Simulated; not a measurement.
# The cost of calculations on Ta2S2

Ta2S2 has 4 atoms, and is taken here with a charge of +1 and with spin multiplicity 4, which need not be its ground state. A run at the RPA@PBE/def2-TZVP level (154 basis functions) needed 6.0 s, on 4 threads of an Arm Neoverse V2, building on an earlier run.

Neighbour distances: Ta–Ta 2.49 Å, Ta–S 2.35 Å. Single points, computed with an electronic-structure code. Settings: def2-TZVP (154 functions); unrestricted; no search from other starts; core potential; started from an earlier run. Each run used 4 threads of an Arm Neoverse V2.

| Method | Energy (hartree) | Correlation energy (hartree) | Wall time | Notes |
| --- | --- | --- | --- | --- |
| BLYP-D4 | −910.20838 | – | 3.9 s |  |
| PBE-D4 | −909.96882 | – | 3.3 s |  |
| B97M-V | −910.01358 | – | 15 s |  |
| r²SCAN-D4 | −910.22976 | – | 9.5 s |  |
| HF | −907.65080 | – | 13 s |  |
| BHLYP-D4 | −909.95175 | – | 19 s |  |
| HSE06-D4 | −909.90643 | – | 6.0 s |  |
| PBE0-D4 | −909.92042 | – | 12 s |  |
| MP2 | −908.59596 | −0.94516 | 9.0 s | 10 frozen orbitals |
| RPA@PBE | −909.01258 | −1.47326 | 6.0 s | 10 frozen orbitals |

No ratio to PBE-D4 is drawn for the higher levels, because of a start from an earlier run. ⟨S²⟩ of the unrestricted determinant reaches 4.17, against 3.75 for a pure spin state.

The RPA@PBE run was launched with `dft run in.yaml --threads 4 --pin off --events-out ev --progress --plain --max-ram 3916MiB`.

Times are wall-clock times, each measured once on a host shared with other jobs, which makes it rough. The program was a development build of December 2026, and later builds may differ in speed. Results belong to these settings; their convergence is not shown here.
